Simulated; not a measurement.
# What HF and r²SCAN cost for CH4BLiSi

CH4BLiSi has 8 atoms, and is taken here as neutral and with spin multiplicity 3, which need not be its ground state. A run at the r²SCAN-D4/def2-SVP level (75 basis functions) finished in 5.7 s, on 1 thread of an Arm Neoverse V1.

Neighbour distances include: B–Si 1.95 Å, Li–Si 2.64 Å, B–C 1.44 Å, Li–C 2.24 Å. Single points, computed with an electronic-structure code. Settings: unrestricted. Each run used 1 thread of an Arm Neoverse V1.

| Method | Basis | Energy (hartree) | Wall time | Notes |
| --- | --- | --- | --- | --- |
| r²SCAN-D4 | def2-SVP (75 functions) | −361.95860 | 5.7 s | no search from other starts |
| HF | STO-3G (28 functions) | −356.87297 | 0.89 s |  |

No cost ratio is given, since the runs differ in settings. ⟨S²⟩ of the unrestricted determinant reaches 2.16, against 2.00 for a pure spin state.

The r²SCAN-D4/def2-SVP run was launched with `dft run input.yaml --threads 1 --pin off --max-ram 2610MiB --events-out events.jsonl --progress --plain --runs-dir runs`.

Each time is the wall time of a single run on a shared host, where other jobs can slow it. The program was a development build of December 2026, and later builds may differ in speed. Unless noted, its times include a search for a lower state from other starts. Results belong to these settings; their convergence is not shown here.
